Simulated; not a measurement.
# Timings for GaGeH2SF: MP2 and CCSD(T)

GaGeH2SF has 6 atoms, and is taken here as neutral and with spin multiplicity 1. A run at the CCSD(T)/def2-SVP level (106 basis functions) took 18 s, on 2 threads of an AMD EPYC 7R43 (Zen 3). Every run below took under a minute.

Neighbour distances include: Ga–Ge 2.82 Å, Ge–S 2.19 Å, Ga–S 2.28 Å, Ga–F 1.76 Å. Single points, run with an electronic-structure code. Each one ran with 2 threads of an AMD EPYC 7R43 (Zen 3).

| Method | Basis | Energy (hartree) | Correlation energy (hartree) | Wall time | Notes |
| --- | --- | --- | --- | --- | --- |
| MP2 | def2-TZVPP (197 functions) | −4497.78140 | −0.88841 | 9.9 s | 24 frozen orbitals |
| CCSD(T) | def2-SVP (106 functions) | −4496.89072 | −0.77881 | 18 s | 24 frozen orbitals |

No ratio is drawn from the two times, since the runs differ in settings.

The CCSD(T)/def2-SVP run was launched with `dft run input.yaml --threads 2 --pin off --max-ram 4350MiB --events-out events.jsonl --progress --plain --runs-dir runs`.

Each time is the wall time of a single run on a shared host, where other jobs can slow it. The times of the program are those of a development build of December 2026. Unless noted, its times include a search for a lower state from other starts. Results belong to these settings; their convergence is not shown here.
